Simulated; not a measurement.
# CH5MoNO2 at 2 levels of theory: results, times and hardware

CH5MoNO2 has 10 atoms, and is taken here with a charge of +1 and with spin multiplicity 2. A run at the RPA@HF/ANO-RCC-VTZP level (258 basis functions) needed 5.7 min, on 4 threads of an AMD EPYC 9R14 (Zen 4).

Neighbour distances include: Mo–O 1.68 Å, Mo–N 1.92 Å, Mo–C 2.11 Å, N–H 1.01 Å. Single point, computed with an electronic-structure code. Settings: ANO-RCC-VTZP (258 functions); unrestricted. RPA@HF (22 frozen orbitals) took 5.7 min on 4 threads of an AMD EPYC 9R14 (Zen 4). Result: energy −4292.20819 hartree, correlation energy −1.18894 hartree.

⟨S²⟩ of the unrestricted determinant reaches 1.15, against 0.75 for a pure spin state.

Another geometry was used too. Neighbour distances include: Mo–O 1.83 to 1.85 Å, Mo–N 1.80 Å, Mo–C 1.91 Å, N–H 1.00 to 1.04 Å. The geometry need not be a minimum. Single point, computed with an electronic-structure code. Settings: cc-pVTZ-DK (267 functions); unrestricted. MP2 (22 frozen orbitals) took 2.9 min on 4 threads of an AMD EPYC 9R14 (Zen 4). Result: energy −4291.99446 hartree, correlation energy −1.03228 hartree.

⟨S²⟩ of the unrestricted determinant reaches 1.50, against 0.75 for a pure spin state.

The RPA@HF/ANO-RCC-VTZP run was launched with `dft run in.yaml --threads 4 --pin off --events-out ev --progress --plain --max-ram 10444MiB`.

Each time is the wall time of a single run on a host shared with other jobs, which makes it rough. The program was a development build of December 2026, and later builds may differ in speed. Unless noted, its times include a search for a lower state from other starts. Results belong to these settings; their convergence is not shown here.
